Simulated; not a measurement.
# What PBE and RPA@PBE cost for Au2Te

Au2Te has 3 atoms, and is taken here as neutral and with spin multiplicity 5, which need not be its ground state. A run at the RPA@PBE/def2-TZVP level (130 basis functions) needed 8.5 s, on 4 threads of an Arm Neoverse N1, building on an earlier run. Every run below took under a minute.

Neighbour distances: Au–Au 2.67 Å, Au–Te 2.75 Å. Single points, computed with an electronic-structure code. Settings: def2-TZVP (130 functions); unrestricted; no search from other starts; core potential; started from an earlier run. Each run used 4 threads of an Arm Neoverse N1.

| Method | Energy (hartree) | Correlation energy (hartree) | Wall time | Notes |
| --- | --- | --- | --- | --- |
| PBE-D4 | −539.55949 | – | 3.6 s |  |
| revPBE-D4 | −539.70305 | – | 4.0 s |  |
| r²SCAN-D4 | −539.70173 | – | 8.5 s |  |
| HF | −536.56148 | – | 3.1 s |  |
| BHLYP-D4 | −539.12968 | – | 7.5 s |  |
| PBE0-D4 | −539.47011 | – | 7.0 s |  |
| r²SCAN0-D4 | −539.54275 | – | 13 s |  |
| PBE-QIDH | −538.91582 | – | 9.5 s | 4 frozen orbitals |
| MP2 | −537.85580 | −1.29432 | 4.2 s | 4 frozen orbitals |
| RPA@PBE | −538.13751 | −1.65130 | 8.5 s | 4 frozen orbitals |

No ratio to PBE-D4 is drawn for the higher levels, because of a start from an earlier run.

The RPA@PBE run was launched with `dft run in.yaml --threads 4 --pin off --events-out ev --progress --plain --max-ram 3916MiB`.

Times are wall-clock times, each measured once on a host shared with other jobs, which makes it rough. The program was a development build of December 2026, and later builds may differ in speed. Results belong to these settings; their convergence is not shown here.
